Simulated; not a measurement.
# Timings for BN2H5Cl: LDA and B3LYP

BN2H5Cl has 9 atoms, and is taken here as neutral and with spin multiplicity 2. A geometry optimisation at the B3LYP/6-31G* level (74 basis functions) took 25 s, on 2 threads of an Intel Xeon Platinum 8488C (Sapphire Rapids). Every run below took under a minute.

Neighbour distances at the start: B–N 1.40 to 1.44 Å, N–H 1.01 to 1.02 Å, B–H 1.20 Å. No bond of normal length joins BN2H5 and Cl, which come within 2.61 Å. Geometry optimisation, computed with an electronic-structure code. Settings: 6-31G* (74 functions); unrestricted. B3LYP took 25 s on 2 threads of an Intel Xeon Platinum 8488C (Sapphire Rapids). Result: energy −597.60259 hartree, dipole 4.36 D.

Neighbour distances at the start: B–N 1.40 to 1.44 Å, N–H 1.02 to 1.03 Å, B–H 1.20 Å. No bond of normal length joins BN2H5 and Cl, which come within 2.29 Å. Geometry optimisation, run with an electronic-structure code. Settings: def2-SVP (85 functions); unrestricted. LDA took 9.8 s on 2 threads of an Arm Neoverse V1. Result: energy −594.65283 hartree, dipole 3.60 D.

The B3LYP/6-31G* run was launched with `dft run input.yaml --threads 2 --pin off --max-ram 3072MiB --backend cpu --events-out ev --progress --plain --runs-dir out`.

Each time is the wall time of a single run on a shared host, where other jobs can slow it. The program was a development build of December 2026, and later builds may differ in speed. Unless noted, its times include a search for a lower state from other starts. The results hold for the settings shown, and need not be converged.
